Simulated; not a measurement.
# How long does CCSD(T) take for CH4KNO?

CH4KNO has 8 atoms, and is taken here as neutral and with spin multiplicity 1. A run at the CCSD(T)/def2-TZVP level (150 basis functions) finished in 45 s, on 2 threads of an Intel Xeon at 2.5 GHz (Skylake/Cascade Lake). Every run below took under a minute.

Neighbour distances include: K–O 2.49 Å, K–N 2.54 Å, K–C 2.96 Å, C–O 1.59 Å. Single points, computed with an electronic-structure code. Each run used 2 threads of an Intel Xeon at 2.5 GHz (Skylake/Cascade Lake).

| Method | Basis | Energy (hartree) | Correlation energy (hartree) | HOMO–LUMO gap (eV) | Dipole (D) | Wall time | Notes |
| --- | --- | --- | --- | --- | --- | --- | --- |
| PBE0 | def2-TZVPD (186 functions) | −770.11535 | – | 3.76 | 6.49 | 9.6 s | also forces |
| CCSD(T) | def2-TZVP (150 functions) | −769.56048 | −0.85424 | – | – | 45 s | 8 frozen orbitals |

No cost ratio is given, since the runs differ in settings.

Another geometry was used too. Neighbour distances include: K–O 2.36 Å, K–N 2.44 Å, K–C 2.80 Å, C–O 1.56 Å. Single point, computed with an electronic-structure code. Settings: def2-SVP (86 functions); no search from other starts. r²SCAN-D4 took 2.9 s on 2 threads of an Intel Xeon at 2.5 GHz (Skylake/Cascade Lake). Result: energy −770.06383 hartree.

The CCSD(T)/def2-TZVP run was launched with `dft run input.yaml --threads 2 --pin off --max-ram 4350MiB --events-out events.jsonl --progress --plain --runs-dir runs`.

Each time is the wall time of a single run on a host shared with other jobs, which makes it rough. The program was a development build of December 2026, and later builds may differ in speed. Unless noted, its times include a search for a lower state from other starts. The results hold for the settings shown, and need not be converged.
